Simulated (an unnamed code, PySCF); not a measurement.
# C4H3FO at 4 levels of theory: results, times and hardware

C4H3FO (SMILES CC#CC(=O)F) has 9 atoms, and is taken here as neutral and with spin multiplicity 1. A run at the CCSD(T)/def2-SVP level (99 basis functions) finished in 14 s in the unnamed code, on 2 threads of an Intel Xeon at 2.7 GHz.

Neighbour distances: C–F 1.35 Å, C–O 1.19 Å, C–C 1.22 to 1.45 Å, C–H 1.10 Å. Single points, computed with the unnamed code. Each one ran with 2 threads of an Intel Xeon at 2.7 GHz.

| Method | Basis | Energy (hartree) | Correlation energy (hartree) | Wall time | Notes |
| --- | --- | --- | --- | --- | --- |
| MP2 | def2-TZVPP (228 functions) | −328.69347 | −1.09707 | 7.8 s | 6 frozen orbitals |
| CCSD(T) | def2-SVP (99 functions) | −328.14325 | −0.93532 | 14 s | 6 frozen orbitals |

No cost ratio is given, since the runs differ in settings.

Another geometry was used too. Neighbour distances: C–F 1.37 Å, C–O 1.18 Å, C–C 1.21 to 1.43 Å, C–H 1.09 Å. NMR calculation with field gradients, run with PySCF 2.14.0 (with in-house routines). Settings: pcSseg-1 (117 functions); density fitting; PBE0 on 1 thread of an Arm Neoverse V1. Result: mean C shielding 104.4 ppm, mean H shielding 29.43 ppm, HOMO–LUMO gap 6.75 eV.

Neighbour distances: C–F 1.37 Å, C–O 1.18 Å, C–C 1.21 to 1.43 Å, C–H 1.09 Å. Single point, run with the unnamed code. Settings: def2-SVP (99 functions); no search from other starts. r²SCAN-D4 took 1.8 s on 2 threads of an Intel Xeon at 2.7 GHz. Result: energy −328.81841 hartree.

The CCSD(T)/def2-SVP run was launched with `dft run input.yaml --threads 2 --pin off --max-ram 4350MiB --events-out events.jsonl --progress --plain --runs-dir runs`.

Times are wall-clock times, each measured once on a shared host, where other jobs can slow it. The times of the unnamed code are those of a development build of December 2026. Unless noted, its times include a search for a lower state from other starts. Results belong to these settings; their convergence is not shown here.
